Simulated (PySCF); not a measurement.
# C2H3BN2O2S at 2 levels of theory: results, times and hardware

C2H3BN2O2S (SMILES OB(O)c1ncsn1) has 11 atoms, and is taken here as neutral and with spin multiplicity 1. An NMR calculation at the PBE0/def2-SVPD level (197 basis functions) took 21 s in PySCF, on 1 thread of an Arm Neoverse V1. Every run below took under a minute.

Neighbour distances include: N–S 1.63 Å, C–S 1.73 Å, B–O 1.34 to 1.36 Å, C–N 1.28 to 1.36 Å. NMR calculations, computed with PySCF 2.14.0 (with in-house routines). Settings: density fitting. Hardware for each run: 1 thread of an Arm Neoverse V1.
- revPBE (6-31G, 82 functions; continuum solvent, cyclohexane; also field gradients and a triplet excitation): 9.2 s; mean C shielding 38.3 ppm, mean H shielding 26.22 ppm, HOMO–LUMO gap 4.20 eV
- PBE0 (def2-SVPD, 197 functions): 21 s; mean C shielding 25.9 ppm, mean H shielding 25.17 ppm, HOMO–LUMO gap 6.50 eV

No ratio is drawn from the two times, since the runs differ in settings.

Times are wall-clock times, each measured once on a shared host, where other jobs can slow it. The results hold for the settings shown, and need not be converged.
